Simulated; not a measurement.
# LaSc3O6: results and run times by method

The system is a crystal of composition LaSc3O6. A run at the HSE06 level (10 atoms, 4×4×2 k mesh) needed 1.8 min, on 4 threads of an Arm Neoverse V2.

Cell: 10 atoms, space group Pm, edges of 5.674, 3.488 and 6.264 Å, angles of 90°, 90.5° and 90°, 12.40 Å³ per atom. Single points with forces, stress and bands on a path, computed with an electronic-structure code. Settings: no spin polarisation. Each one ran with 4 threads of an Arm Neoverse V2.
- PBE (plane waves to 420 eV with PAW; 4×8×4 mesh): 15 s; gap 3.21 eV, pressure 2.8 GPa, largest force 0.100 eV/Å
- r²SCAN (plane waves to 500 eV with PAW; 4×8×4 mesh): 22 s; gap 3.62 eV, pressure 0.0 GPa, largest force 0.001 eV/Å
- HSE06 (plane waves to 420 eV with PAW; 4×4×2 mesh): 1.8 min; gap 4.62 eV, pressure −1.0 GPa, largest force 0.155 eV/Å
- PBE0 (plane waves to 420 eV with PAW; 4×4×2 mesh): 1.7 min; gap 5.37 eV, pressure −1.0 GPa, largest force 0.155 eV/Å

No ratio to PBE is drawn for r²SCAN, HSE06 or PBE0, since the runs differ in settings.

Starting cell: 10 atoms, space group Pm, edges of 5.782, 3.573 and 6.157 Å, angles of 90°, 89° and 90°, 12.72 Å³ per atom. Relaxation of cell and atoms, run with an electronic-structure code. Settings: plane waves to 500 eV with PAW; a 4×6×4 k mesh; no spin polarisation. r²SCAN took 3.0 min on 4 threads of an Arm Neoverse V1. Result: relaxed volume 12.40 Å³/atom, gap 3.62 eV.

The HSE06 run was launched with `dft run input.yaml --threads 4 --pin off --max-ram 6451MiB --backend cpu --events-out ev --progress --plain --runs-dir out`.

Times are wall-clock times, each measured once on a shared host, where other jobs can slow it. The program was a development build of December 2026, and later builds may differ in speed. Gaps are read on the k mesh, which can miss the band edges. The results hold for the settings shown, and need not be converged.
